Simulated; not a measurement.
# How long does CCSD(T) take for C2H11B3NP?

C2H11B3NP (SMILES BP(BN)B(C)C) has 18 atoms, and is taken here as neutral and with spin multiplicity 1. A run at the CCSD(T)/def2-SVP level (157 basis functions) took 10 s, on 4 threads of an Intel Xeon 6975P-C (Granite Rapids). Every run below took under a minute.

Neighbour distances include: B–P 1.83 to 1.90 Å, B–N 1.39 Å, B–C 1.57 Å, N–H 1.01 Å. Single points, run with an electronic-structure code. Hardware for each run: 4 threads of an Intel Xeon 6975P-C (Granite Rapids).
- MP2 (def2-TZVPP, 382 functions; 11 frozen orbitals): 6.6 s; energy −552.56006 hartree, correlation energy −1.02612 hartree
- CCSD(T) (def2-SVP, 157 functions; 11 frozen orbitals): 10 s; energy −552.13797 hartree, correlation energy −0.94961 hartree

No ratio is drawn from the two times, since the runs differ in settings.

Another geometry was used too. Neighbour distances include: B–P 1.80 to 1.87 Å, B–N 1.38 Å, B–C 1.58 Å, N–H 1.01 Å. Single point, run with an electronic-structure code. Settings: def2-SVP (157 functions); no search from other starts. r²SCAN-D4 took 1.4 s on 4 threads of an Intel Xeon 6975P-C (Granite Rapids). Result: energy −553.12583 hartree.

The CCSD(T)/def2-SVP run was launched with `dft run input.yaml --threads 4 --pin off --max-ram 7830MiB --events-out events.jsonl --progress --plain --runs-dir runs`.

Times are wall-clock times, each measured once on a shared host, where other jobs can slow it. The times of the program are those of a development build of December 2026. Unless noted, its times include a search for a lower state from other starts. The results hold for the settings shown, and need not be converged.
